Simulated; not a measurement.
# How long does CCSD(T) take for C2H6F2O2Sn?

C2H6F2O2Sn (SMILES C[O][Sn]([F])([F])[O]C) has 13 atoms, and is taken here as neutral and with spin multiplicity 1. A run at the CCSD(T)/def2-TZVPP level (320 basis functions) finished in 17 s, on one NVIDIA H100 GPU and 2 threads of an AMD EPYC 7R13 (Zen 3). Every run below took under a minute.

Neighbour distances: Sn–F 1.90 Å, Sn–O 1.93 Å, C–O 1.42 Å, C–H 1.09 to 1.10 Å. Single points, run with an electronic-structure code. Settings: core potential. Each one ran with one NVIDIA H100 GPU and 2 threads of an AMD EPYC 7R13 (Zen 3).

| Method | Basis | Energy (hartree) | Correlation energy (hartree) | HOMO–LUMO gap (eV) | Dipole (D) | Wall time | Notes |
| --- | --- | --- | --- | --- | --- | --- | --- |
| LDA | def2-TZVPP (320 functions) | −641.08562 | – | 3.42 | – | 6.0 s |  |
| revPBE-D4 | def2-TZVPP (320 functions) | −644.44279 | – | 3.74 | – | 4.6 s |  |
| B97M-V | def2-TZVPP (320 functions) | −644.40132 | – | 4.29 | – | 7.5 s |  |
| r²SCAN-D4 | def2-TZVPP (320 functions) | −644.39702 | – | 4.23 | 2.68 | 5.5 s | also forces |
| HSE06-D4 | def2-TZVPP (320 functions) | −644.05526 | – | 5.50 | – | 5.5 s |  |
| PBE0-D4 | def2-TZVPP (320 functions) | −644.07668 | – | 6.28 | – | 4.5 s |  |
| r²SCAN0-D4 | def2-TZVPP (320 functions) | −644.30446 | – | 6.66 | – | 4.7 s |  |
| PBE-QIDH | def2-TZVPP (320 functions) | −643.82202 | – | – | – | 6.0 s | 10 frozen orbitals |
| MP2 | def2-QZVPP (604 functions) | −643.43003 | −1.96595 | – | – | 4.2 s | 10 frozen orbitals |
| RPA@PBE | def2-TZVPP (320 functions) | −643.82235 | −2.49263 | – | – | 4.0 s | 10 frozen orbitals |
| CCSD(T) | def2-TZVPP (320 functions) | −643.15099 | −1.71244 | – | – | 17 s | 10 frozen orbitals |

No ratio to LDA/def2-TZVPP is drawn for the higher levels, because of different settings or a GPU on a shared host.

The CCSD(T)/def2-TZVPP run was launched with `dft run in.yaml --threads 2 --pin off --events-out ev --progress --plain --max-ram 20480MiB --backend cuda --devices 0, --max-vram 18GiB`.

Times are wall-clock times, each measured once on a shared host, where other jobs can slow it. Other jobs may have used the GPU too. The times of the program are those of a development build of December 2026. Unless noted, its times include a search for a lower state from other starts. The results hold for the settings shown, and need not be converged.
